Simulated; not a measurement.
# What PBE and MP2 cost for C10H14Br2O4Ti

C10H14Br2O4Ti has 31 atoms, and is taken here with a charge of −1 and with spin multiplicity 2. A run at the MP2/def2-TZVP level (659 basis functions) finished in 11 s, on one NVIDIA H100 GPU and 4 threads of an AMD EPYC 7R13 (Zen 3), building on an earlier run. Every run below took under a minute.

Neighbour distances include: Ti–Br 2.58 to 2.59 Å, Ti–O 1.98 Å, C–O 1.27 Å, C–C 1.41 to 1.51 Å. Single points, run with an electronic-structure code. Settings: unrestricted; no search from other starts. Each run used one NVIDIA H100 GPU and 4 threads of an AMD EPYC 7R13 (Zen 3).

| Method | Basis | Energy (hartree) | Correlation energy (hartree) | Wall time | Notes |
| --- | --- | --- | --- | --- | --- |
| PBE-D4 | def2-TZVP (659 functions) | −6687.04953 | – | 5.0 s | density fitting; started from an earlier run; also forces |
| r²SCAN-D4 | def2-TZVP (659 functions) | −6688.42211 | – | 8.0 s | density fitting; started from an earlier run |
| HF | STO-3G (138 functions) | −6607.09637 | – | 2.0 s |  |
| PBE0-D4 | def2-TZVP (659 functions) | −6687.26376 | – | 8.0 s | density fitting; started from an earlier run |
| ωB97M-V | def2-TZVP (659 functions) | −6688.22069 | – | 20 s | density fitting; started from an earlier run |
| MP2 | def2-TZVP (659 functions) | −6683.59130 | −3.40414 | 11 s | 37 frozen orbitals; started from an earlier run |

No ratio to PBE-D4/def2-TZVP is drawn for the higher levels, since the runs differ in settings. The highest filled level lies above zero in at least one run, where the extra charge is then held only by the finite basis. ⟨S²⟩ of the unrestricted determinant reaches 1.01, against 0.75 for a pure spin state.

The MP2/def2-TZVP run was launched with `dft run in.yaml --threads 4 --pin off --events-out ev --progress --plain --max-ram 46080MiB --backend cuda --devices 0, --max-vram 37GiB`.

Each time is the wall time of a single run on a host shared with other jobs, which makes it rough. Other jobs may have used the GPU too. The times of the program are those of a development build of December 2026. Results belong to these settings; their convergence is not shown here.
